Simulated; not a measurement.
# What PBE and r²SCAN cost for CaAl2SiO6

The system is a periodic cell of composition CaAl2SiO6. A run at the r²SCAN level (40 atoms, 3×3×4 k mesh) finished in 3.1 min, on 1 thread of an Intel Xeon Platinum 8259CL (Cascade Lake). Every run below took under ten minutes.

Starting cell: 40 atoms, space group P2_1/c, edges of 9.712, 8.759 and 5.330 Å, angles of 90°, 105.1° and 90°, 10.94 Å³ per atom. Relaxation of the atoms, computed with an electronic-structure code. Further output: populations and field gradients. Settings: plane waves to 420 eV with PAW; a 3×3×4 k mesh; no spin polarisation. PBE took 6.6 min on 1 thread of an Intel Xeon Platinum 8259CL (Cascade Lake). Result: gap 4.33 eV.

Cell: 40 atoms, space group P2_1/c, edges of 9.712, 8.759 and 5.330 Å, angles of 90°, 105.1° and 90°, 10.94 Å³ per atom. Single point with forces, stress, populations, fields on a grid and field gradients, run with an electronic-structure code. Settings: plane waves to 500 eV with PAW; a 3×3×4 k mesh; no spin polarisation. r²SCAN took 3.1 min on 1 thread of an Intel Xeon Platinum 8259CL (Cascade Lake). Result: gap 5.02 eV, pressure −5.6 GPa, largest force 0.338 eV/Å.

The r²SCAN run was launched with `dft run input.yaml --threads 1 --pin off --max-ram 3072MiB --backend cpu --events-out ev --progress --plain --runs-dir out`.

Each time is the wall time of a single run on a shared host, where other jobs can slow it. The program was a development build of December 2026, and later builds may differ in speed. Gaps are read on the k mesh, which can miss the band edges. Results belong to these settings; their convergence is not shown here.
